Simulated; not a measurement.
# What PBE0 and CCSD(T) cost for MgGeSiH4

MgGeSiH4 has 7 atoms, and is taken here as neutral and with spin multiplicity 1. A run at the CCSD(T)/def2-TZVP level (141 basis functions) needed 41 s, on 1 thread of an Arm Neoverse V2. Every run below took under a minute.

Neighbour distances include: Ge–Si 2.29 Å, Mg–Ge 2.69 Å, Mg–Si 2.88 Å, Ge–H 1.66 Å. Single points, run with an electronic-structure code. Hardware for each run: 1 thread of an Arm Neoverse V2.

| Method | Basis | Energy (hartree) | Correlation energy (hartree) | HOMO–LUMO gap (eV) | Dipole (D) | Wall time | Notes |
| --- | --- | --- | --- | --- | --- | --- | --- |
| PBE0 | def2-TZVPD (168 functions) | −2568.45171 | – | 3.86 | 0.93 | 8.7 s | also forces |
| CCSD(T) | def2-TZVP (141 functions) | −2566.81712 | −0.62971 | – | – | 41 s | 15 frozen orbitals |

No ratio is drawn from the two times, since the runs differ in settings.

The CCSD(T)/def2-TZVP run was launched with `dft run input.yaml --threads 1 --pin off --max-ram 2610MiB --events-out events.jsonl --progress --plain --runs-dir runs`.

Each time is the wall time of a single run on a host shared with other jobs, which makes it rough. The times of the program are those of a development build of December 2026. Unless noted, its times include a search for a lower state from other starts. Results belong to these settings; their convergence is not shown here.
